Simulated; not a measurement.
# Timings for CuSbS3: PBEsol and r²SCAN

The system is a crystal of composition CuSbS3. A relaxation of cell and atoms at the r²SCAN+rVV10 level (10 atoms, 4×4×4 k mesh) finished in 89 s, on 4 threads of an Arm Neoverse V1. Every run below took under five minutes.

Starting cell: 10 atoms, space group R3c, edges of 6.613 Å, angles of 57.8°, 19.41 Å³ per atom. Relaxation of cell and atoms, run with an electronic-structure code. Settings: plane waves to 500 eV with PAW; a 4×4×4 k mesh; no spin polarisation. r²SCAN+rVV10 took 89 s on 4 threads of an Arm Neoverse V1. Result: relaxed volume 19.85 Å³/atom, no gap.

Starting cell: 10 atoms, space group R3c, edges of 7.455 Å, angles of 58.7°, 28.45 Å³ per atom. Relaxation of cell and atoms, run with an electronic-structure code. Settings: plane waves to 420 eV with PAW; a 4×4×4 k mesh; no spin polarisation. PBEsol took 2.0 min on 4 threads of an Arm Neoverse V1. Result: relaxed volume 19.41 Å³/atom, no gap.

The r²SCAN+rVV10 run was launched with `dft run input.yaml --threads 4 --pin off --max-ram 4608MiB --backend cpu --events-out ev --progress --plain --runs-dir out`.

Each time is the wall time of a single run on a host shared with other jobs, which makes it rough. The times of the program are those of a development build of December 2026. Results belong to these settings; their convergence is not shown here.
